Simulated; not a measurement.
# Mo20C: results and run times by method

The system is a slab of composition Mo20C. A run at the r²SCAN level (21 atoms, 5×5×1 k mesh) took 20 s, on one NVIDIA H100 GPU and 2 threads of an AMD EPYC 7R13 (Zen 3). Every run below took under a minute.

Cell: 21 atoms, edges of 6.300, 6.300 and 22.800 Å, angles of 90°. Single points with forces, run with an electronic-structure code. Settings: a 5×5×1 k mesh; no spin polarisation. Each run used one NVIDIA H100 GPU and 2 threads of an AMD EPYC 7R13 (Zen 3).

| Method | Basis | Gap (eV) | Largest force (eV/Å) | Wall time |
| --- | --- | --- | --- | --- |
| PBE | PAW, 420 eV | none | 1.723 | 11 s |
| revPBE-D3(BJ) | PAW, 420 eV | none | 1.479 | 14 s |
| r²SCAN | PAW, 500 eV | none | 1.795 | 20 s |

No ratio to PBE is drawn for r²SCAN, since the runs differ in settings. The forces show that the atoms are well away from equilibrium.

Each time is the wall time of a single run on a host shared with other jobs, which makes it rough. Other jobs may have used the GPU too. The times of the program are those of a development build of December 2026. The results hold for the settings shown, and need not be converged.
